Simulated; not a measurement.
# Timings for CH4BO2: r²SCAN, CCSD(T) and more

CH4BO2 (SMILES [CH2+]OBO) has 8 atoms, and is taken here with a charge of +1 and with spin multiplicity 1. A run at the CCSD(T)/def2-TZVP level (148 basis functions) needed 21 s, on 2 threads of an Arm Neoverse V1. Every run below took under a minute.

Neighbour distances include: C–O 1.24 Å, B–O 1.30 to 1.53 Å, O–H 0.97 Å, C–H 1.09 Å. Single points, run with an electronic-structure code. Hardware for each run: 2 threads of an Arm Neoverse V1.

| Method | Basis | Energy (hartree) | Correlation energy (hartree) | HOMO–LUMO gap (eV) | Wall time | Notes |
| --- | --- | --- | --- | --- | --- | --- |
| PBE0 | def2-TZVPD (190 functions) | −215.40425 | – | 6.66 | 3.6 s | also forces |
| CCSD(T) | def2-TZVP (148 functions) | −215.23452 | −0.74343 | – | 21 s | 4 frozen orbitals |

No ratio is drawn from the two times, since the runs differ in settings.

Another geometry was used too. Neighbour distances include: C–O 1.22 Å, B–O 1.28 to 1.40 Å, O–H 0.96 Å, C–H 1.10 Å. Single point, computed with an electronic-structure code. Settings: def2-SVP (76 functions); no search from other starts. r²SCAN-D4 took 0.97 s on 2 threads of an Arm Neoverse V1. Result: energy −215.26970 hartree.

The CCSD(T)/def2-TZVP run was launched with `dft run input.yaml --threads 2 --pin off --max-ram 4350MiB --events-out events.jsonl --progress --plain --runs-dir runs`.

Times are wall-clock times, each measured once on a host shared with other jobs, which makes it rough. The times of the program are those of a development build of December 2026. Unless noted, its times include a search for a lower state from other starts. The results hold for the settings shown, and need not be converged.
